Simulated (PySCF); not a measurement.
# Timings for HfH2OF3: M06-L and CAM-B3LYP

HfH2OF3 has 7 atoms, and is taken here with a charge of +1 and with spin multiplicity 1. A run at the CAM-B3LYP level (98 basis functions) took 5.5 s in PySCF, on 2 threads of an Intel Xeon Platinum 8488C (Sapphire Rapids), building on an earlier run. Every run below took under ten seconds.

Neighbour distances: Hf–F 1.87 Å, Hf–O 2.19 Å, O–H 0.98 Å. Single points with forces, computed with PySCF 2.14.0. Settings: Hf def2-SVP with ECP60, F def2-SVP, O def2-SVP, H def2-SVP (98 functions); density fitting; started from an earlier run. Hardware for each run: 2 threads of an Intel Xeon Platinum 8488C (Sapphire Rapids).

| Method | Energy (hartree) | HOMO–LUMO gap (eV) | Wall time |
| --- | --- | --- | --- |
| M06-L | −423.68054 | 7.99 | 6.8 s |
| CAM-B3LYP | −423.55988 | 12.60 | 5.5 s |

No cost ratio is given, because of a start from an earlier run.

The CAM-B3LYP run was launched with `OMP_NUM_THREADS=2 python run.py`.

Each time is the wall time of a single run on a shared host, where other jobs can slow it. The results hold for the settings shown, and need not be converged.
